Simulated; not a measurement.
# Timings for CH3NO: PBE, CCSD(T) and more

CH3NO has 6 atoms, and is taken here with a charge of +1 and with spin multiplicity 2. A run at the CCSD(T)/def2-TZVPP level (135 basis functions) took 30 s, on 2 threads of an Arm Neoverse V2. Every run below took under a minute.

Neighbour distances include: C–O 1.34 Å, C–N 1.26 Å, O–H 0.97 Å, N–H 1.01 Å. Single points, computed with an electronic-structure code. Settings: unrestricted. Hardware for each run: 2 threads of an Arm Neoverse V2.

| Method | Basis | Energy (hartree) | Correlation energy (hartree) | Wall time | Notes |
| --- | --- | --- | --- | --- | --- |
| PBE-D4 | def2-TZVPP (135 functions) | −169.36718 | – | 3.6 s |  |
| r²SCAN-D4 | def2-TZVPP (135 functions) | −169.46694 | – | 11 s |  |
| B3LYP-D4 | def2-TZVPP (135 functions) | −169.55788 | – | 6.5 s |  |
| PBE0-D4 | def2-TZVPP (135 functions) | −169.36431 | – | 6.5 s |  |
| ωB97M-V | def2-TZVPP (135 functions) | −169.49213 | – | 17 s |  |
| B2PLYP | def2-TZVPP (135 functions) | −169.42497 | – | 6.5 s | 3 frozen orbitals |
| MP2 | def2-QZVPP (261 functions) | −169.22827 | −0.58374 | 19 s | 3 frozen orbitals |
| CCSD(T) | def2-TZVPP (135 functions) | −169.22950 | −0.59250 | 30 s | 3 frozen orbitals |

No ratio to PBE-D4/def2-TZVPP is drawn for the higher levels, because of different settings or searches for a lower state.

The CCSD(T)/def2-TZVPP run was launched with `dft run in.yaml --threads 2 --pin off --events-out ev --progress --plain --max-ram 4352MiB`.

Times are wall-clock times, each measured once on a host shared with other jobs, which makes it rough. The program was a development build of December 2026, and later builds may differ in speed. Unless noted, its times include a search for a lower state from other starts. The results hold for the settings shown, and need not be converged.
